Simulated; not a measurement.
# Ca31AlS32 at 2 levels of theory: results, times and hardware

The system is a supercell of composition Ca31AlS32 with a charge of +1 per cell. A run at the HSE06 level (64 atoms, 1×1×1 shifted k mesh) took 20 s, on one NVIDIA GB200 GPU and 8 threads of an Arm Neoverse V2.

Cell: 64 atoms, edges of 11.266 Å, angles of 90°, 22.34 Å³ per atom. Single point with forces, populations and analysis of states, run with an electronic-structure code. Settings: plane waves to 420 eV with PAW; a 1×1×1 shifted k mesh; no spin polarisation; symmetry off. HSE06 took 20 s on one NVIDIA GB200 GPU and 8 threads of an Arm Neoverse V2. Result: gap 3.87 eV, largest force 0.062 eV/Å.

Starting cell: 64 atoms, edges of 11.266 Å, angles of 90°, 22.34 Å³ per atom. Its atoms' positions may differ from those above. Relaxation of the atoms, computed with an electronic-structure code. Further output: populations. Settings: plane waves to 420 eV with PAW; a 1×1×1 shifted k mesh; no spin polarisation; symmetry off. PBEsol took 4.0 s on one NVIDIA GB200 GPU and 8 threads of an Arm Neoverse V2. Result: gap 2.74 eV.

The HSE06 run was launched with `dft run in.yaml --threads 8 --pin off --max-ram 118750MiB --runs-dir r --events-out ev --progress --plain --backend cuda --devices 0, --max-vram 170GiB`.

Times are wall-clock times, each measured once on a shared host, where other jobs can slow it. Other jobs may have used the GPU too. The program was a development build of December 2026, and later builds may differ in speed. Gaps lie between the cell's highest filled and lowest empty level on the k mesh. Results belong to these settings; their convergence is not shown here.
